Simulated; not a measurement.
# How long does CCSD(T) take for C2H3F3Si?

C2H3F3Si (SMILES FC1C[Si]1(F)F) has 9 atoms, and is taken here as neutral and with spin multiplicity 1. A run at the CCSD(T)/def2-SVP level (103 basis functions) finished in 11 s, on 2 threads of an Arm Neoverse V2. Every run below took under a minute.

Neighbour distances include: Si–F 1.61 Å, Si–C 1.82 to 1.83 Å, C–F 1.36 Å, C–C 1.58 Å. Single points, computed with an electronic-structure code. Hardware for each run: 2 threads of an Arm Neoverse V2.

| Method | Basis | Energy (hartree) | Correlation energy (hartree) | Wall time | Notes |
| --- | --- | --- | --- | --- | --- |
| MP2 | def2-TZVPP (239 functions) | −666.16486 | −1.18749 | 5.7 s | 10 frozen orbitals |
| CCSD(T) | def2-SVP (103 functions) | −665.35438 | −0.96417 | 11 s | 10 frozen orbitals |

No ratio is drawn from the two times, since the runs differ in settings.

The CCSD(T)/def2-SVP run was launched with `dft run input.yaml --threads 2 --pin off --max-ram 5220MiB --events-out events.jsonl --progress --plain --runs-dir runs`.

Times are wall-clock times, each measured once on a shared host, where other jobs can slow it. The times of the program are those of a development build of December 2026. Unless noted, its times include a search for a lower state from other starts. The results hold for the settings shown, and need not be converged.
